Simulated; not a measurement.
# What r²SCAN and CCSD(T) cost for C3H5F3Se

C3H5F3Se (SMILES CC([SeH])C(F)(F)F) has 12 atoms, and is taken here as neutral and with spin multiplicity 1. A run at the CCSD(T)/def2-SVP level (141 basis functions) needed 37 s, on 4 threads of an Arm Neoverse V2.

Neighbour distances include: C–Se 2.00 Å, C–F 1.35 to 1.36 Å, C–C 1.52 to 1.53 Å, Se–H 1.48 Å. Single points, computed with an electronic-structure code. Hardware for each run: 4 threads of an Arm Neoverse V2.
- MP2 (def2-TZVPP, 304 functions; 15 frozen orbitals): 7.2 s; energy −2816.38598 hartree, correlation energy −1.52713 hartree
- CCSD(T) (def2-SVP, 141 functions; 15 frozen orbitals): 37 s; energy −2815.33418 hartree, correlation energy −1.27651 hartree

No ratio is drawn from the two times, since the runs differ in settings.

Another geometry was used too. Neighbour distances include: C–Se 1.99 Å, C–F 1.34 Å, C–C 1.51 to 1.52 Å, Se–H 1.45 Å. Single point, run with an electronic-structure code. Settings: def2-SVP (141 functions); no search from other starts. r²SCAN-D4 took 1.6 s on 4 threads of an Arm Neoverse V2. Result: energy −2817.61547 hartree.

The CCSD(T)/def2-SVP run was launched with `dft run input.yaml --threads 4 --pin off --max-ram 7830MiB --events-out events.jsonl --progress --plain --runs-dir runs`.

Each time is the wall time of a single run on a shared host, where other jobs can slow it. The times of the program are those of a development build of December 2026. Unless noted, its times include a search for a lower state from other starts. Results belong to these settings; their convergence is not shown here.
